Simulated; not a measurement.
How long does CCSD(T) take for ZnSiH5Cl?

ZnSiH5Cl has 8 atoms, and is taken here as neutral and with spin multiplicity 1. A run at the CCSD(T)/def2-TZVPP level (218 basis functions) took 89 s, on 4 threads of an Intel Xeon at 2.5 GHz. Every run below took under five minutes.

Neighbour distances: Cl–H 1.28 Å, Si–H 1.48 to 1.49 Å. No bond of normal length joins Zn, SiH4 and HCl, which come within 2.01 Å. The geometry need not be a minimum. Single points, computed with an electronic-structure code. Hardware for each run: 4 threads of an Intel Xeon at 2.5 GHz.

Method     Basis                       Energy (hartree)  Correlation energy (hartree)  HOMO–LUMO gap (eV)  Wall time  Notes
LDA        def2-TZVPP (218 functions)  −2526.49091       –                             –                   4.5 s
PBE-D4     def2-TZVPP (218 functions)  −2531.48775       –                             –                   5.0 s
B97M-V     def2-TZVPP (218 functions)  −2531.55265       –                             –                   11 s
r²SCAN-D4  def2-TZVPP (218 functions)  −2532.01835       –                             –                   6.5 s
HF         STO-3G (41 functions)       −2500.22189       –                             –                   2.9 s
B3LYP-D4   def2-TZVPP (218 functions)  −2532.21479       –                             –                   6.0 s
PBE0-D4    def2-TZVPP (218 functions)  −2531.57346       –                             5.85                6.5 s
ωB97M-V    def2-TZVPP (218 functions)  −2531.93765       –                             –                   12 s
PBE-QIDH   def2-TZVPP (218 functions)  −2531.14977       –                             –                   9.5 s      19 frozen orbitals
MP2        def2-QZVPP (390 functions)  −2530.13266       −0.91083                      –                   30 s       19 frozen orbitals
RPA@PBE    def2-TZVPP (218 functions)  −2530.37909       −1.28170                      –                   7.5 s      19 frozen orbitals
CCSD(T)    def2-TZVPP (218 functions)  −2530.03924       −0.87987                      –                   89 s       19 frozen orbitals

With matching settings and hardware, PBE-QIDH/def2-TZVPP took about 1.9 times as long as PBE-D4/def2-TZVPP, RPA@PBE/def2-TZVPP about 1.5 times and CCSD(T)/def2-TZVPP about 18 times. No ratio to PBE-D4/def2-TZVPP is drawn for MP2/def2-QZVPP, since the runs differ in settings.

The CCSD(T)/def2-TZVPP run was launched with:
    dft run in.yaml --threads 4 --pin off --events-out ev --progress --plain --max-ram 9574MiB

Times are wall-clock times, each measured once on a host shared with other jobs, which makes it rough. The program was a development build of December 2026, and later builds may differ in speed. Unless noted, its times include a search for a lower state from other starts. Results belong to these settings; their convergence is not shown here.
